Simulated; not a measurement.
The cost of calculations on CH5BClNSn

CH5BClNSn has 10 atoms, and is taken here as neutral and with spin multiplicity 1. A run at the CCSD(T)/def2-TZVPP level (255 basis functions) took 4.4 min, on 4 threads of an Arm Neoverse V2. Every run below took under five minutes.

Neighbour distances include: Sn–Cl 2.42 Å, Sn–N 2.61 Å, Sn–C 2.29 Å, B–Sn 2.59 Å. Single points, computed with an electronic-structure code. Settings: core potential. Each one ran with 4 threads of an Arm Neoverse V2.

Method     Basis                       Energy (hartree)  Correlation energy (hartree)  HOMO–LUMO gap (eV)  Dipole (D)  Wall time  Notes
LDA        def2-TZVPP (255 functions)  −792.45468        –                             3.00                –           1.6 s
BLYP-D4    def2-TZVPP (255 functions)  −795.30207        –                             2.98                –           2.9 s
B97M-V     def2-TZVPP (255 functions)  −795.27205        –                             3.30                –           12 s
r²SCAN-D4  def2-TZVPP (255 functions)  −795.36937        –                             3.39                2.50        6.5 s      also forces
HSE06-D4   def2-TZVPP (255 functions)  −795.08469        –                             3.98                –           4.1 s
LC-ωPBE    def2-TZVPP (255 functions)  −795.20284        –                             9.10                –           3.2 s
PBE0-D4    def2-TZVPP (255 functions)  −795.10148        –                             4.73                –           4.0 s
B2PLYP     def2-TZVPP (255 functions)  −794.94274        –                             –                   –           7.5 s      12 frozen orbitals
MP2        def2-QZVPP (473 functions)  −794.20623        −1.26243                      –                   –           29 s       12 frozen orbitals
RPA@PBE    def2-TZVPP (255 functions)  −794.41652        −1.55416                      –                   –           7.5 s      12 frozen orbitals
CCSD(T)    def2-TZVPP (255 functions)  −793.99043        −1.06696                      –                   –           4.4 min    12 frozen orbitals

With matching settings and hardware, B2PLYP/def2-TZVPP took about 4.9 times as long as LDA/def2-TZVPP, RPA@PBE/def2-TZVPP about 4.8 times and CCSD(T)/def2-TZVPP about 170 times. No ratio to LDA/def2-TZVPP is drawn for r²SCAN-D4/def2-TZVPP or MP2/def2-QZVPP, since the runs differ in settings.

Times are wall-clock times, each measured once on a shared host, where other jobs can slow it. The program was a development build of December 2026, and later builds may differ in speed. Unless noted, its times include a search for a lower state from other starts. The results hold for the settings shown, and need not be converged.
